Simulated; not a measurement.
# The cost of calculations on CH3GeN

CH3GeN (SMILES C=[N+]=[GeH-]) has 6 atoms, and is taken here as neutral and with spin multiplicity 1. A run at the CCSD(T)/def2-TZVPP level (152 basis functions) finished in 23 s, on 2 threads of an Arm Neoverse V2. Every run below took under a minute.

Neighbour distances: Ge–N 1.78 Å, C–N 1.25 Å, Ge–H 1.60 Å, C–H 1.10 Å. Single points, computed with an electronic-structure code. Each one ran with 2 threads of an Arm Neoverse V2.

| Method | Basis | Energy (hartree) | Correlation energy (hartree) | HOMO–LUMO gap (eV) | Dipole (D) | Wall time | Notes |
| --- | --- | --- | --- | --- | --- | --- | --- |
| PBE0 | def2-TZVPD (155 functions) | −2171.27843 | – | 5.01 | 1.47 | 2.5 s | also forces |
| CCSD(T) | def2-TZVPP (152 functions) | −2170.06071 | −0.64223 | – | – | 23 s | 11 frozen orbitals |

No cost ratio is given, since the runs differ in settings.

Another geometry was used too. Neighbour distances: Ge–N 1.74 Å, C–N 1.25 Å, Ge–H 1.62 Å, C–H 1.09 Å. Single point, run with an electronic-structure code. Settings: def2-SVP (75 functions); no search from other starts. r²SCAN-D4 took 0.93 s on 2 threads of an Arm Neoverse V2. Result: energy −2171.22411 hartree.

The CCSD(T)/def2-TZVPP run was launched with `dft run input.yaml --threads 2 --pin off --max-ram 4350MiB --events-out events.jsonl --progress --plain --runs-dir runs`.

Times are wall-clock times, each measured once on a shared host, where other jobs can slow it. The times of the program are those of a development build of December 2026. Unless noted, its times include a search for a lower state from other starts. The results hold for the settings shown, and need not be converged.
